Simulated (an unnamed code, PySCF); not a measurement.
C3H3F2NO at 4 levels of theory: results, times and hardware

C3H3F2NO (SMILES O=CN=CC(F)F) has 10 atoms, and is taken here as neutral and with spin multiplicity 1. A run at the CCSD(T)/def2-SVP level (113 basis functions) needed 20 s in the unnamed code, on 2 threads of an Intel Xeon at 2.7 GHz.

Neighbour distances include: C–F 1.36 Å, C–O 1.20 Å, C–N 1.27 to 1.40 Å, C–C 1.50 Å. Single points, run with the unnamed code. Hardware for each run: 2 threads of an Intel Xeon at 2.7 GHz.

Method   Basis                       Energy (hartree)  Correlation energy (hartree)  Wall time  Notes
MP2      def2-TZVPP (259 functions)  −445.08333        −1.38749                      11 s       7 frozen orbitals
CCSD(T)  def2-SVP (113 functions)    −444.31437        −1.15639                      20 s       7 frozen orbitals

No cost ratio is given, since the runs differ in settings.

Another geometry was used too. Neighbour distances include: C–F 1.35 Å, C–O 1.20 Å, C–N 1.26 to 1.39 Å, C–C 1.52 Å. NMR calculation, computed with PySCF 2.14.0 (with in-house routines). Settings: 6-311+G(2d,p) (207 functions); density fitting; B3LYP. Result: mean C shielding 33.0 ppm, mean H shielding 23.96 ppm, HOMO–LUMO gap 5.49 eV.

Another geometry was used too. Neighbour distances include: C–F 1.35 Å, C–O 1.20 Å, C–N 1.24 to 1.35 Å, C–C 1.51 Å. Single point, computed with the unnamed code. Settings: def2-SVP (113 functions); no search from other starts. r²SCAN-D4 took 1.7 s on 2 threads of an Intel Xeon at 2.7 GHz. Result: energy −445.18488 hartree.

The CCSD(T)/def2-SVP run was launched with:
    dft run input.yaml --threads 2 --pin off --max-ram 4350MiB --events-out events.jsonl --progress --plain --runs-dir runs

Each time is the wall time of a single run on a host shared with other jobs, which makes it rough. The unnamed code was a development build of December 2026, and later builds may differ in speed. Unless noted, its times include a search for a lower state from other starts. Results belong to these settings; their convergence is not shown here.
